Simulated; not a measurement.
# What PBE and PBE0 cost for C54H20S18

C54H20S18 (SMILES c1cc2sc(-c3cc4sc(-c5cc6sc(-c7cc8sc(-c9cc%10sc(-c%11cc%12sc(-c%13cc%14sc(-c%15cc%16sc(-c%17cc%18sccc%18s%17)cc%16s%15)cc%14s%13)cc%12s%11)cc%10s9)cc8s7)cc6s5)cc4s3)cc2s1) has 92 atoms, and is taken here as neutral and with spin multiplicity 3, which need not be its ground state. A run at the PBE0-D4/def2-SVP level (1180 basis functions) took 63 s, on one NVIDIA H100 GPU and 11 threads of an AMD EPYC 7R13 (Zen 3).

Neighbour distances: C–S 1.74 to 1.77 Å, C–C 1.38 to 1.44 Å, C–H 1.10 Å. Single points, computed with an electronic-structure code. Settings: def2-SVP (1180 functions); unrestricted; no search from other starts; density fitting. Each one ran with one NVIDIA H100 GPU and 11 threads of an AMD EPYC 7R13 (Zen 3).

| Method | Energy (hartree) | Wall time | Notes |
| --- | --- | --- | --- |
| PBE-D4 | −9228.16874 | 16 s | started from an earlier run |
| PBE0-D4 | −9228.78420 | 63 s |  |

No ratio is drawn from the two times, since the runs differ in settings.

The PBE0-D4 run was launched with `dft run in.yaml --threads 11 --pin off --events-out ev --progress --plain --max-ram 174080MiB --backend cuda --devices 0, --max-vram 75GiB`.

Times are wall-clock times, each measured once on a host shared with other jobs, which makes it rough. The program was a development build of December 2026, and later builds may differ in speed. Results belong to these settings; their convergence is not shown here.
